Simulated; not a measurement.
# BSi46C48 at 2 levels of theory: results, times and hardware

The system is a supercell of composition BSi46C48 with a charge of +2 per cell. A run at the HSE06 level (95 atoms, 1×1×1 shifted k mesh) needed 25 min, on 7 threads of an Arm Neoverse V2.

Cell: 95 atoms, edges of 9.234, 10.663 and 10.076 Å, angles of 90°, 10.44 Å³ per atom. Single points with forces, populations and analysis of states, computed with an electronic-structure code. Settings: plane waves to 420 eV with PAW; a 1×1×1 shifted k mesh; spin-polarised; symmetry off.
- HSE06: 25 min on 7 threads of an Arm Neoverse V2; largest force 0.411 eV/Å
- HSE06: 42 s on one NVIDIA GB200 GPU and 8 threads of an Arm Neoverse V2; largest force 0.413 eV/Å

No ratio is drawn from the two times, since the runs differ in hardware and settings. At one k point in this cell, the results of HSE06 (CPU) and HSE06 (GPU) may be off.

Starting cell: 95 atoms, edges of 9.234, 10.663 and 10.076 Å, angles of 90°, 10.44 Å³ per atom. Its atoms' positions may differ from those above. Relaxation of the atoms, run with an electronic-structure code. Further output: populations. Settings: plane waves to 420 eV with PAW; a 1×1×1 shifted k mesh; spin-polarised; symmetry off. PBEsol took 3.6 min on 7 threads of an Arm Neoverse V2. Result: gap 0.04 eV, net moment 0.80 μB.

The HSE06 (CPU) run was launched with `dft run in.yaml --threads 7 --pin off --max-ram 26600MiB --runs-dir r --events-out ev --progress --plain`.

Times are wall-clock times, each measured once on a shared host, where other jobs can slow it. Other jobs may have used the GPU too. The program was a development build of December 2026, and later builds may differ in speed. With spin, its times can include a search for a lower state. Gaps lie between the cell's highest filled and lowest empty level on the k mesh. Some runs may not have reached the lowest state. Results belong to these settings; their convergence is not shown here.
